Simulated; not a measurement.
# How long does r²SCAN take for Cs4NF?

The system is a crystal of composition Cs4NF. A run at the r²SCAN level (6 atoms, 6×6×4 k mesh) needed 74 s, on 1 thread of an AMD EPYC 9R45 (Zen 5). Every run below took under five minutes.

Starting cell: 6 atoms, space group P4mm, edges of 4.849, 4.849 and 12.843 Å, angles of 90°, 50.33 Å³ per atom. Relaxation of cell and atoms, run with an electronic-structure code. Further output: populations. Settings: plane waves to 420 eV with PAW; a 6×6×4 k mesh; spin-polarised. PBE took 63 s on 1 thread of an AMD EPYC 9R45 (Zen 5). Result: relaxed volume 50.40 Å³/atom, no gap, net moment 0.88 μB.

Another cell: 6 atoms, space group P4mm, edges of 4.854, 4.854 and 12.834 Å, angles of 90°, 50.40 Å³ per atom. Single point with forces, stress and populations, computed with an electronic-structure code. Settings: plane waves to 500 eV with PAW; a 6×6×4 k mesh; spin-polarised. r²SCAN took 74 s on 1 thread of an AMD EPYC 9R45 (Zen 5). Result: no gap, pressure −0.3 GPa, largest force 0.086 eV/Å, net moment 0.85 μB.

The r²SCAN run was launched with `dft run input.yaml --threads 1 --pin off --max-ram 2560MiB --backend cpu --events-out ev --progress --plain --runs-dir out`.

Each time is the wall time of a single run on a host shared with other jobs, which makes it rough. The program was a development build of December 2026, and later builds may differ in speed. With spin, its times can include a search for a lower state. Some runs may not have reached the lowest state. Results belong to these settings; their convergence is not shown here.
